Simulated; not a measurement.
# CH2Cl2FGe: results and run times by method

CH2Cl2FGe has 7 atoms, and is taken here with a charge of +1 and with spin multiplicity 1. A run at the CCSD(T)/def2-SVP level (106 basis functions) finished in 5.7 s, on 2 threads of an Intel Xeon 6975P-C (Granite Rapids). Every run below took under ten seconds.

Neighbour distances: Ge–F 1.72 Å, C–Cl 1.80 Å, C–H 1.10 Å. No bond of normal length joins CH2Cl2 and GeF, which come within 2.78 Å. Single points, computed with an electronic-structure code. Each one ran with 2 threads of an Intel Xeon 6975P-C (Granite Rapids).
- PBE0 (def2-TZVPD, 241 functions; also forces): 6.6 s; energy −3135.69673 hartree, HOMO–LUMO gap 6.42 eV
- MP2 (def2-TZVPP, 222 functions; 21 frozen orbitals): 4.2 s; energy −3133.70758 hartree, correlation energy −1.01631 hartree
- CCSD(T) (def2-SVP, 106 functions; 21 frozen orbitals): 5.7 s; energy −3132.78722 hartree, correlation energy −0.85482 hartree

No ratio to PBE0/def2-TZVPD is drawn for MP2/def2-TZVPP or CCSD(T)/def2-SVP, since the runs differ in settings.

The CCSD(T)/def2-SVP run was launched with `dft run input.yaml --threads 2 --pin off --max-ram 4350MiB --events-out events.jsonl --progress --plain --runs-dir runs`.

Times are wall-clock times, each measured once on a shared host, where other jobs can slow it. The times of the program are those of a development build of December 2026. Unless noted, its times include a search for a lower state from other starts. The results hold for the settings shown, and need not be converged.
